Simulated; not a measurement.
# How long does r²SCAN take for LiNbWO6?

The system is a crystal of composition LiNbWO6. A run at the r²SCAN level (18 atoms, 4×4×4 k mesh) finished in 85 s, on 1 thread of an Intel Xeon Platinum 8488C (Sapphire Rapids).

Cell: 18 atoms, space group Imma, edges of 7.390 Å, angles of 120.5°, 119.7° and 89.9°, 15.83 Å³ per atom. Single points with forces, stress, populations, fields on a grid and field gradients, computed with an electronic-structure code. Settings: a 4×4×4 k mesh; no spin polarisation. Each run used 1 thread of an Intel Xeon Platinum 8488C (Sapphire Rapids).
- PBE (plane waves to 420 eV with PAW): 39 s; gap 2.54 eV, pressure −4.7 GPa, largest force 0.565 eV/Å
- r²SCAN (plane waves to 500 eV with PAW): 85 s; gap 2.86 eV, pressure −8.3 GPa, largest force 0.859 eV/Å

No cost ratio is given, since the runs differ in settings. The forces show that the atoms are well away from equilibrium.

The r²SCAN run was launched with `dft run input.yaml --threads 1 --pin off --max-ram 2560MiB --backend cpu --events-out ev --progress --plain --runs-dir out`.

Times are wall-clock times, each measured once on a shared host, where other jobs can slow it. The times of the program are those of a development build of December 2026. Gaps are read on the k mesh, which can miss the band edges. The results hold for the settings shown, and need not be converged.
